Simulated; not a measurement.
# CH5GaSi: results and run times by method

CH5GaSi (SMILES C[SiH2][Ga]) has 8 atoms, and is taken here as neutral and with spin multiplicity 1. A run at the CCSD(T)/def2-TZVP level (146 basis functions) needed 39 s, on 1 thread of an Arm Neoverse V1.

Neighbour distances: Ga–Si 2.62 Å, Si–C 1.92 Å, Si–H 1.50 Å, C–H 1.10 Å. Single points, computed with an electronic-structure code. Each one ran with 1 thread of an Arm Neoverse V1.

| Method | Basis | Energy (hartree) | Correlation energy (hartree) | HOMO–LUMO gap (eV) | Dipole (D) | Wall time | Notes |
| --- | --- | --- | --- | --- | --- | --- | --- |
| PBE0 | def2-TZVPD (179 functions) | −2255.03540 | – | 3.34 | 1.15 | 9.9 s | also forces |
| CCSD(T) | def2-TZVP (146 functions) | −2253.51650 | −0.54900 | – | – | 39 s | 15 frozen orbitals |

No ratio is drawn from the two times, since the runs differ in settings.

Another geometry was used too. Neighbour distances: Ga–Si 2.57 Å, Si–C 1.95 Å, Si–H 1.49 Å, C–H 1.08 to 1.10 Å. Single point, computed with an electronic-structure code. Settings: def2-SVP (89 functions); no search from other starts. r²SCAN-D4 took 3.6 s on 1 thread of an Arm Neoverse V1. Result: energy −2254.99457 hartree.

The CCSD(T)/def2-TZVP run was launched with `dft run input.yaml --threads 1 --pin off --max-ram 2610MiB --events-out events.jsonl --progress --plain --runs-dir runs`.

Times are wall-clock times, each measured once on a host shared with other jobs, which makes it rough. The times of the program are those of a development build of December 2026. Unless noted, its times include a search for a lower state from other starts. The results hold for the settings shown, and need not be converged.
